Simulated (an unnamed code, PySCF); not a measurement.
# C3H11GeNSi

C3H11GeNSi (SMILES [SiH3][NH][GeH2][CH]1CC1) has 17 atoms, and is taken here as neutral and with spin multiplicity 1.

Neighbour distances include: Ge–N 1.82 Å, Ge–C 1.96 Å, Si–N 1.73 Å, C–C 1.49 to 1.50 Å. Single points, run with the unnamed code. Hardware for each run: 4 threads of an Arm Neoverse V1.

| Method | Basis | Energy (hartree) | Wall time | Notes |
| --- | --- | --- | --- | --- |
| r²SCAN-D4 | def2-SVP (161 functions) | −2541.55420 | 2.9 s | no search from other starts |
| HF | STO-3G (58 functions) | −2509.74245 | 0.28 s |  |

No ratio is drawn from the two times, since the runs differ in settings.

Neighbour distances include: Ge–N 1.82 Å, Ge–C 1.96 Å, Si–N 1.73 Å, C–C 1.49 to 1.50 Å. TDDFT calculation with polarisability, computed with PySCF 2.14.0 (with in-house routines). Settings: def2-SVPD (230 functions); density fitting; PBE0 (6 singlets and 2 triplets). Result: lowest singlet excitation 5.79 eV, HOMO–LUMO gap 7.12 eV.

The r²SCAN-D4/def2-SVP run was launched with `dft run input.yaml --threads 4 --pin off --max-ram 7830MiB --events-out events.jsonl --progress --plain --runs-dir runs`.

Times are wall-clock times, each measured once on a shared host, where other jobs can slow it. The unnamed code was a development build of December 2026, and later builds may differ in speed. Unless noted, its times include a search for a lower state from other starts. Results belong to these settings; their convergence is not shown here.
